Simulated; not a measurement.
What PBEsol and HSE06 cost for Cd31S32

The system is a supercell of composition Cd31S32 with a charge of −2 per cell. A run at the HSE06 level (63 atoms, 1×1×1 shifted k mesh) needed 31 s, on one NVIDIA GB200 GPU and 8 threads of an Arm Neoverse V2.

Cell: 63 atoms, edges of 11.649 Å, angles of 90°, 25.09 Å³ per atom. Single point with forces, populations and analysis of states, run with an electronic-structure code. Settings: plane waves to 420 eV with PAW; a 1×1×1 shifted k mesh; no spin polarisation; symmetry off. HSE06 took 31 s on one NVIDIA GB200 GPU and 8 threads of an Arm Neoverse V2. Result: gap 2.94 eV, largest force 0.086 eV/Å.

Starting cell: 63 atoms, edges of 11.649 Å, angles of 90°, 25.09 Å³ per atom. Its atoms' positions may differ from those above. Relaxation of the atoms, computed with an electronic-structure code. Further output: populations. Settings: plane waves to 420 eV with PAW; a 1×1×1 shifted k mesh; no spin polarisation; symmetry off. PBEsol took 3.9 s on one NVIDIA GB200 GPU and 8 threads of an Arm Neoverse V2. Result: gap 1.88 eV.

The HSE06 run was launched with:
    dft run in.yaml --threads 8 --pin off --max-ram 118750MiB --runs-dir r --events-out ev --progress --plain --backend cuda --devices 0, --max-vram 170GiB

Times are wall-clock times, each measured once on a shared host, where other jobs can slow it. Other jobs may have used the GPU too. The program was a development build of December 2026, and later builds may differ in speed. Gaps lie between the cell's highest filled and lowest empty level on the k mesh. Results belong to these settings; their convergence is not shown here.
